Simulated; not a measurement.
# C6H11O at 3 levels of theory: results, times and hardware

C6H11O (SMILES C=C[C+](C)OCC) has 18 atoms, and is taken here with a charge of +1 and with spin multiplicity 1. A run at the CCSD(T)/def2-SVP level (153 basis functions) finished in 39 s, on 4 threads of an Arm Neoverse V1. Every run below took under a minute.

Neighbour distances: C–O 1.28 to 1.48 Å, C–C 1.35 to 1.51 Å, C–H 1.09 to 1.10 Å. Single points, run with an electronic-structure code. Hardware for each run: 4 threads of an Arm Neoverse V1.

| Method | Basis | Energy (hartree) | Correlation energy (hartree) | Wall time | Notes |
| --- | --- | --- | --- | --- | --- |
| MP2 | def2-TZVPP (371 functions) | −309.54749 | −1.21102 | 11 s | 7 frozen orbitals |
| CCSD(T) | def2-SVP (153 functions) | −309.08936 | −1.10112 | 39 s | 7 frozen orbitals |

No ratio is drawn from the two times, since the runs differ in settings.

Another geometry was used too. Neighbour distances: C–O 1.27 to 1.43 Å, C–C 1.34 to 1.52 Å, C–H 1.08 to 1.10 Å. Single point, computed with an electronic-structure code. Settings: def2-SVP (153 functions); no search from other starts. r²SCAN-D4 took 1.8 s on 4 threads of an Arm Neoverse V1. Result: energy −309.78194 hartree.

The CCSD(T)/def2-SVP run was launched with `dft run input.yaml --threads 4 --pin off --max-ram 7830MiB --events-out events.jsonl --progress --plain --runs-dir runs`.

Each time is the wall time of a single run on a shared host, where other jobs can slow it. The program was a development build of December 2026, and later builds may differ in speed. Unless noted, its times include a search for a lower state from other starts. Results belong to these settings; their convergence is not shown here.
